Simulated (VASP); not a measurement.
# Timings for LaCo2Cd3: revPBE and r²SCAN

The system is a crystal of composition LaCo2Cd3. A relaxation of cell and atoms at the r²SCAN level (6 atoms, 4×4×4 k mesh) took 37 min in VASP, with 1 MPI rank on an Intel Xeon.

Starting cell: 6 atoms, space group P6/mmm, edges of 5.582, 5.582 and 4.534 Å, angles of 90°, 90° and 60°, 20.39 Å³ per atom. Relaxations of cell and atoms, computed with VASP 6.6.1. Settings: plane waves to 600 eV with PAW (Cd, Co, La); a 4×4×4 k mesh.
- revPBE (spin-polarised; also populations): 42 min with 1 MPI rank on an AMD EPYC (Zen 5); relaxed volume 21.06 Å³/atom, no gap, net moment 2.21 μB
- r²SCAN (no spin polarisation): 37 min with 1 MPI rank on an Intel Xeon; relaxed volume 19.71 Å³/atom, no gap

No ratio is drawn from the two times, since the runs differ in hardware and settings. The time of r²SCAN includes a first step with PBE, which took 2.1 min.

Each step of the r²SCAN run was launched with `mpirun -np 1 vasp_std > vasp.out`.

Each time is the wall time of a single run on a shared host, where other jobs can slow it. The results hold for the settings shown, and need not be converged.
